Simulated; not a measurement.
# The cost of calculations on CrFe3

The system is a crystal of composition CrFe3. A run at the r²SCAN level (4 atoms, 10×10×10 k mesh) took 67 s, on 2 threads of an Intel Xeon at 2.7 GHz.

Cell: 4 atoms, space group Pm-3m, edges of 3.564 Å, angles of 90°, 11.32 Å³ per atom. Single points with forces, stress and populations, computed with an electronic-structure code. Settings: spin-polarised.

| Method | Basis | k mesh | Gap (eV) | Pressure (GPa) | Net moment (μB) | Wall time | Hardware | Notes |
| --- | --- | --- | --- | --- | --- | --- | --- | --- |
| PBE | PAW, 420 eV | 12×12×12 | none | −3.3 | 2.71 | 2.4 min | 1 thread, AMD EPYC 7B13 (Zen 3) | also analysis of states |
| r²SCAN | PAW, 500 eV | 10×10×10 | none | 9.0 | 3.77 | 67 s | 2 threads, Intel Xeon at 2.7 GHz | also Bader charges and fields on a grid |

No cost ratio is given, since the runs differ in hardware and settings.

The r²SCAN run was launched with `dft run input.yaml --threads 2 --pin off --max-ram 4096MiB --backend cpu --events-out ev --progress --plain --runs-dir out`.

Times are wall-clock times, each measured once on a shared host, where other jobs can slow it. The program was a development build of December 2026, and later builds may differ in speed. With spin, its times can include a search for a lower state. Results belong to these settings; their convergence is not shown here.
